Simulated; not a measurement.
How long does CCSD(T) take for AsH3O2?

AsH3O2 (SMILES O[AsH]O) has 6 atoms, and is taken here as neutral and with spin multiplicity 1. A run at the CCSD(T)/def2-TZVPP level (152 basis functions) needed 38 s, on 2 threads of an Arm Neoverse V1.

Neighbour distances: As–O 1.79 Å, As–H 1.52 Å, O–H 0.96 Å. Single points, run with an electronic-structure code. Each run used 2 threads of an Arm Neoverse V1.

Method        Basis                       Energy (hartree)  Correlation energy (hartree)  HOMO–LUMO gap (eV)  Dipole (D)  Wall time  Notes
LDA           def2-TZVPP (152 functions)  −2383.84229       –                             4.95                –           0.95 s
revPBE-D4     def2-TZVPP (152 functions)  −2388.00096       –                             5.05                –           1.5 s
B97M-V        def2-TZVPP (152 functions)  −2387.75615       –                             5.58                –           7.0 s
r²SCAN-D4     def2-TZVPP (152 functions)  −2388.13418       –                             5.59                2.43        3.9 s      also forces
CAM-B3LYP-D4  def2-TZVPP (152 functions)  −2388.29483       –                             9.43                –           2.3 s
HSE06-D4      def2-TZVPP (152 functions)  −2387.77952       –                             6.35                –           2.4 s
PBE0-D4       def2-TZVPP (152 functions)  −2387.78454       –                             7.12                –           2.1 s
PBE-QIDH      def2-TZVPP (152 functions)  −2387.43995       –                             –                   –           3.8 s      11 frozen orbitals
MP2           def2-QZVPP (293 functions)  −2386.89082       −1.08025                      –                   –           12 s       11 frozen orbitals
RPA@PBE       def2-TZVPP (152 functions)  −2386.85945       −1.15647                      –                   –           3.4 s      11 frozen orbitals
CCSD(T)       def2-TZVPP (152 functions)  −2386.54969       −0.79323                      –                   –           38 s       11 frozen orbitals

At the same numerical settings on the same kind of machine, PBE-QIDH/def2-TZVPP took about 2.5 times as long as revPBE-D4/def2-TZVPP, RPA@PBE/def2-TZVPP about 2.3 times and CCSD(T)/def2-TZVPP about 25 times. No ratio to revPBE-D4/def2-TZVPP is drawn for r²SCAN-D4/def2-TZVPP or MP2/def2-QZVPP, since the runs differ in settings.

The CCSD(T)/def2-TZVPP run was launched with:
    dft run in.yaml --threads 2 --pin off --events-out ev --progress --plain --max-ram 4352MiB

Each time is the wall time of a single run on a host shared with other jobs, which makes it rough. The times of the program are those of a development build of December 2026. Unless noted, its times include a search for a lower state from other starts. Results belong to these settings; their convergence is not shown here.
